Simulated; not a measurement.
# What LDA and B97M-V cost for C4H3Al

C4H3Al (SMILES C#CC#[C][AlH2]) has 8 atoms, and is taken here as neutral and with spin multiplicity 3, which need not be its ground state. A run at the B97M-V/x2c-TZVPPall level (208 basis functions) took 6.8 min, on 2 threads of an Arm Neoverse N1. Every run below took under ten minutes.

Neighbour distances: Al–C 1.91 Å, C–C 1.21 to 1.36 Å, Al–H 1.58 Å, C–H 1.06 Å. Single point, computed with an electronic-structure code. Settings: x2c-TZVPPall (208 functions); unrestricted. B97M-V took 6.8 min on 2 threads of an Arm Neoverse N1. Result: energy −396.91575 hartree.

Another geometry was used too. Neighbour distances: Al–C 2.08 Å, C–C 1.10 to 1.37 Å, Al–H 1.60 to 1.71 Å, C–H 1.08 Å. The geometry need not be a minimum. Single point, computed with an electronic-structure code. Settings: def2-TZVPD (218 functions); unrestricted. LDA took 44 s on 2 threads of an Arm Neoverse N1. Result: energy −393.91468 hartree.

The B97M-V/x2c-TZVPPall run was launched with `dft run in.yaml --threads 2 --pin off --events-out ev --progress --plain --max-ram 4352MiB`.

Times are wall-clock times, each measured once on a shared host, where other jobs can slow it. The times of the program are those of a development build of December 2026. Unless noted, its times include a search for a lower state from other starts. Results belong to these settings; their convergence is not shown here.
